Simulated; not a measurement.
How long does CCSD(T) take for CH10BNSi2?

CH10BNSi2 (SMILES CB(N)[SiH2][SiH3]) has 15 atoms, and is taken here as neutral and with spin multiplicity 1. A run at the CCSD(T)/def2-TZVPP level (317 basis functions) needed 4.4 min, on 4 threads of an AMD EPYC 9R45 (Zen 5).

Neighbour distances include: Si–Si 2.34 Å, B–Si 2.03 Å, B–N 1.39 Å, B–C 1.57 Å. Single points, run with an electronic-structure code. Each run used 4 threads of an AMD EPYC 9R45 (Zen 5).

Method     Basis                       Energy (hartree)  Correlation energy (hartree)  HOMO–LUMO gap (eV)  Dipole (D)  Wall time  Notes
PBE-D4     def2-TZVPP (317 functions)  −702.35004        –                             5.07                2.56        1.6 s      also forces
r²SCAN-D4  def2-TZVPP (317 functions)  −702.69146        –                             5.54                2.52        2.5 s      also forces
PBE0-D4    def2-TZVPP (317 functions)  −702.43064        –                             7.08                –           1.9 s
ωB97M-V    def2-TZVPP (317 functions)  −702.69579        –                             10.98               2.53        6.5 s      also forces
ωB97X-V    def2-TZVPP (317 functions)  −702.69445        –                             11.44               –           4.3 s
B2PLYP     def2-TZVPP (317 functions)  −702.45868        –                             –                   –           3.3 s      13 frozen orbitals
MP2        def2-QZVPP (611 functions)  −701.62466        −0.80012                      –                   –           16 s       13 frozen orbitals
CCSD(T)    def2-TZVPP (317 functions)  −701.65386        −0.85282                      –                   –           4.4 min    13 frozen orbitals

At the same numerical settings on the same kind of machine, r²SCAN-D4/def2-TZVPP took about 1.6 times as long as PBE-D4/def2-TZVPP, and ωB97M-V/def2-TZVPP about 4.2 times. No ratio to PBE-D4/def2-TZVPP is drawn for the other higher levels, since the runs differ in settings.

The CCSD(T)/def2-TZVPP run was launched with:
    dft run in.yaml --threads 4 --pin off --events-out ev --progress --plain --max-ram 10444MiB

Each time is the wall time of a single run on a host shared with other jobs, which makes it rough. The program was a development build of December 2026, and later builds may differ in speed. Unless noted, its times include a search for a lower state from other starts. The results hold for the settings shown, and need not be converged.
